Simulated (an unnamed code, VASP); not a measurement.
# How long does G₀W₀@r²SCAN take for BN?

The system is a slab of composition BN. A run at the G₀W₀@r²SCAN level (2 atoms, 9×9×1 k mesh) needed 21 min in VASP, with 1 MPI rank on an AMD EPYC (Zen 5).

Cell: 2 atoms, edges of 2.504, 2.504 and 15.000 Å, angles of 90°, 90° and 120°. Single points with forces, bands on a path and populations, run with the unnamed code. Settings: a 9×9×1 k mesh; no spin polarisation. Each one ran with one NVIDIA GB300 GPU and 8 threads of an Arm Neoverse V2.

| Method | Basis | Gap (eV) | Notes |
| --- | --- | --- | --- |
| PBEsol | PAW, 420 eV | 4.64 | also stress |
| r²SCAN | PAW, 500 eV | 5.26 |  |
| HSE06 | PAW, 420 eV | 5.66 |  |

No ratio to PBEsol is drawn for r²SCAN or HSE06, since the runs differ in settings. The gap is 1.02 eV wider with HSE06 than with PBEsol.

Another structure of this composition: 2 atoms, edges of 2.500, 2.500 and 24.600 Å, angles of 90°, 90° and 120°. Single points, run with VASP 6.6.1. Settings: a 9×9×1 k mesh; no spin polarisation.

| Method | Basis | Gap (eV) | Wall time | Hardware | Notes |
| --- | --- | --- | --- | --- | --- |
| r²SCAN0 | PAW (B, N), 580 eV | 6.69 | 11 min | 1 MPI rank, AMD EPYC 7R13 (Zen 3) | also forces, stress and fields on a grid |
| G₀W₀@r²SCAN | PAW (B_GW, N_GW), 500 eV | 6.45 | 21 min | 1 MPI rank, AMD EPYC (Zen 5) | 53 bands; screening to 60 eV; PRECFOCK = Fast |

No ratio is drawn from the two times, since the runs differ in hardware and settings. The 6.45 eV of G₀W₀@r²SCAN is a quasiparticle gap; its starting point has 5.28 eV. The time of r²SCAN0 includes a first step with PBE, which took 25 s. Of the 21 min for G₀W₀@r²SCAN, the GW step itself took 2.4 min. A busy host probably lengthened the run of r²SCAN0.

Another structure of this composition, at the start: 2 atoms, edges of 2.509, 2.509 and 26.000 Å, angles of 90°, 90° and 120°. Relaxations of the atoms and part of the cell, computed with the unnamed code. Settings: a 12×12×1 k mesh; no spin polarisation. Each run used 1 thread of an Intel Xeon 6975P-C (Granite Rapids).

| Method | Basis | Gap (eV) | Notes |
| --- | --- | --- | --- |
| PBE | PAW, 420 eV | 4.67 | also fields on a grid |
| r²SCAN | PAW, 500 eV | 5.27 |  |

Starting cell: 2 atoms, edges of 2.500, 2.500 and 24.600 Å, angles of 90°, 90° and 120°. Relaxation of the atoms and part of the cell, computed with the unnamed code. Further output: fields on a grid. Settings: plane waves to 420 eV with PAW; a 9×9×1 k mesh; no spin polarisation; HSE06 on one NVIDIA H100 GPU and 2 threads of an AMD EPYC 7R13 (Zen 3). Result: gap 5.67 eV.

Each step of the G₀W₀@r²SCAN run was launched with `mpirun -np 1 vasp_std > vasp.out`.

Times are wall-clock times, each measured once on a host shared with other jobs, which makes it rough. Gaps lie between the cell's highest filled and lowest empty level on the k mesh. Results belong to these settings; their convergence is not shown here.
